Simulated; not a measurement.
The cost of calculations on NiAl6

NiAl6 has 7 atoms, and is taken here with a charge of −1 and with spin multiplicity 2. A run at the PBE0-D4/def2-TZVPD level (306 basis functions) took 43 s, on 4 threads of an Arm Neoverse V2, building on an earlier run.

Neighbour distances: Ni–Al 2.23 Å, Al–Al 2.57 to 2.88 Å. Single points, computed with an electronic-structure code. Settings: def2-TZVPD (306 functions); unrestricted; no search from other starts; started from an earlier run. Hardware for each run: 4 threads of an Arm Neoverse V2.

Method      Energy (hartree)  Wall time  Notes
PBE-D4      −2962.08993       22 s       also forces
r²SCAN-D4   −2962.91525       98 s
HF          −2958.29062       77 s
PBE0-D4     −2962.14543       43 s
r²SCAN0-D4  −2962.78313       73 s
r²SCANh-D4  −2962.86095       71 s

No ratio to PBE-D4 is drawn for the higher levels, since the runs differ in settings. ⟨S²⟩ of the unrestricted determinant reaches 3.60, against 0.75 for a pure spin state.

The PBE0-D4 run was launched with:
    dft run in.yaml --threads 4 --pin off --events-out ev --progress --plain --max-ram 4787MiB

Times are wall-clock times, each measured once on a host shared with other jobs, which makes it rough. The program was a development build of December 2026, and later builds may differ in speed. Results belong to these settings; their convergence is not shown here.
